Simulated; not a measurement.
# Timings for Sn3Si2: PBE, CCSD(T) and more

Sn3Si2 has 5 atoms, and is taken here with a charge of +1 and with spin multiplicity 2. A run at the CCSD(T)/def2-SVP level (114 basis functions) needed 55 s, on 4 threads of an Arm Neoverse V2, building on an earlier run. Every run below took under a minute.

Neighbour distances: Sn–Sn 2.84 Å, Sn–Si 2.57 to 2.62 Å, Si–Si 2.30 Å. Single points, computed with an electronic-structure code. Settings: unrestricted; no search from other starts; core potential. Each run used 4 threads of an Arm Neoverse V2.

| Method | Basis | Energy (hartree) | Correlation energy (hartree) | Wall time | Notes |
| --- | --- | --- | --- | --- | --- |
| PBE-D4 | def2-TZVP (224 functions) | −1221.46482 | – | 7.0 s | started from an earlier run |
| r²SCAN-D4 | def2-TZVP (224 functions) | −1221.91662 | – | 20 s | started from an earlier run |
| PBE0-D4 | def2-TZVP (224 functions) | −1221.51615 | – | 22 s |  |
| CCSD(T) | def2-SVP (114 functions) | −1218.01918 | −0.52025 | 55 s | 22 frozen orbitals; started from an earlier run |

No ratio to PBE-D4/def2-TZVP is drawn for r²SCAN-D4/def2-TZVP, PBE0-D4/def2-TZVP or CCSD(T)/def2-SVP, because of different settings or a start from an earlier run. ⟨S²⟩ of the unrestricted determinant reaches 1.37, against 0.75 for a pure spin state.

The CCSD(T)/def2-SVP run was launched with `dft run in.yaml --threads 4 --pin off --events-out ev --progress --plain --max-ram 4787MiB`.

Each time is the wall time of a single run on a host shared with other jobs, which makes it rough. The program was a development build of December 2026, and later builds may differ in speed. Results belong to these settings; their convergence is not shown here.
